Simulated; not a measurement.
What PBE and r²SCAN cost for SiC

The system is a crystal of composition SiC. A relaxation of cell and atoms at the r²SCAN level (4 atoms, 6×6×6 k mesh) took 2.6 min, on 1 thread of an Arm Neoverse V2.

Starting cell: 4 atoms, space group Cmcm, edges of 4.443, 4.443 and 3.128 Å, angles of 90°, 90° and 138.5°, 10.23 Å³ per atom. Relaxations of cell and atoms, run with an electronic-structure code. Settings: a 6×6×6 k mesh; no spin polarisation.

Method  Basis        Relaxed volume (Å³/atom)  Gap (eV)  Wall time  Hardware
PBE     PAW, 420 eV  10.89                     none      38 s       1 thread, Arm Neoverse V1
r²SCAN  PAW, 500 eV  9.98                      none      2.6 min    1 thread, Arm Neoverse V2

No cost ratio is given, since the runs differ in hardware and settings.

The r²SCAN run was launched with:
    dft run input.yaml --threads 1 --pin off --max-ram 3072MiB --backend cpu --events-out ev --progress --plain --runs-dir out

Times are wall-clock times, each measured once on a host shared with other jobs, which makes it rough. The program was a development build of December 2026, and later builds may differ in speed. The results hold for the settings shown, and need not be converged.
